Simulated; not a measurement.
# The cost of calculations on CoGa

The system is a crystal of composition CoGa. A relaxation of cell and atoms at the r²SCAN level (2 atoms, 6×6×6 k mesh) took 9.2 s, on 1 thread of a virtual AMD Turin (Zen 5).

Starting cell: 2 atoms, space group Fm-3m, edges of 3.205 Å, angles of 60°, 11.64 Å³ per atom. Relaxations of cell and atoms, run with an electronic-structure code. Settings: a 6×6×6 k mesh; no spin polarisation.
- PBE (plane waves to 420 eV with PAW): 6.1 s on 1 thread of an Arm Neoverse V1; relaxed volume 13.83 Å³/atom, gap 0.09 eV
- r²SCAN (plane waves to 500 eV with PAW): 9.2 s on 1 thread of a virtual AMD Turin (Zen 5); relaxed volume 13.30 Å³/atom, gap 0.13 eV

No ratio is drawn from the two times, since the runs differ in hardware and settings.

The r²SCAN run was launched with `dft run input.yaml --threads 1 --pin off --max-ram 3072MiB --backend cpu --events-out ev --progress --plain --runs-dir out`.

Times are wall-clock times, each measured once on a shared host, where other jobs can slow it. The program was a development build of December 2026, and later builds may differ in speed. Gaps are read on the k mesh, which can miss the band edges. The results hold for the settings shown, and need not be converged.
